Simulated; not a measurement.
# How long does PBE0 take for C2H5CuN2?

C2H5CuN2 has 10 atoms, and is taken here with a charge of +1 and with spin multiplicity 2. A run at the PBE0-D4/def2-TZVP level (199 basis functions) finished in 6.5 s, on 4 threads of an Arm Neoverse V1, building on an earlier run.

Neighbour distances include: Cu–N 1.81 to 1.82 Å, C–N 1.18 Å, C–C 1.45 Å, N–H 1.03 Å. Single points, run with an electronic-structure code. Settings: def2-TZVP (199 functions); unrestricted; no search from other starts; started from an earlier run. Each one ran with 4 threads of an Arm Neoverse V1.
- PBE-D4: 3.5 s; energy −1828.61382 hartree
- r²SCAN-D4: 7.5 s; energy −1828.96482 hartree
- PBE0-D4: 6.5 s; energy −1828.60923 hartree

No ratio to PBE-D4 is drawn for r²SCAN-D4 or PBE0-D4, because of a start from an earlier run.

The PBE0-D4 run was launched with `dft run in.yaml --threads 4 --pin off --events-out ev --progress --plain --max-ram 3916MiB`.

Times are wall-clock times, each measured once on a shared host, where other jobs can slow it. The times of the program are those of a development build of December 2026. The results hold for the settings shown, and need not be converged.
